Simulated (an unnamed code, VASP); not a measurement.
# MnRh2Si at 2 levels of theory: results, times and hardware

The system is a crystal of composition MnRh2Si. A relaxation of cell and atoms at the r²SCAN level (4 atoms, 14×14×14 k mesh) needed 4.9 min in the unnamed code, on 1 thread of an Arm Neoverse V1.

Starting cell: 4 atoms, space group Fm-3m, edges of 4.230 Å, angles of 60°, 13.38 Å³ per atom. Relaxation of cell and atoms, run with the unnamed code. Further output: populations. Settings: plane waves to 500 eV with PAW; a 14×14×14 k mesh; spin-polarised. r²SCAN took 4.9 min on 1 thread of an Arm Neoverse V1. Result: relaxed volume 13.15 Å³/atom, no gap, net moment 5.00 μB.

The cell is the same as at the start above. Single point with populations and fields on a grid, computed with VASP 6.6.1. Settings: plane waves to 500 eV with PAW (Mn_pv, Rh_pv, Si); a 6×6×6 k mesh; spin-polarised; PBE. Result: no gap, pressure 0.0 GPa, net moment 4.61 μB.

The r²SCAN run was launched with `dft run input.yaml --threads 1 --pin off --max-ram 2560MiB --backend cpu --events-out ev --progress --plain --runs-dir out`.

Each time is the wall time of a single run on a shared host, where other jobs can slow it. The unnamed code was a development build of December 2026, and later builds may differ in speed. With spin, its times can include a search for a lower state. Some runs may not have reached the lowest state. The results hold for the settings shown, and need not be converged.
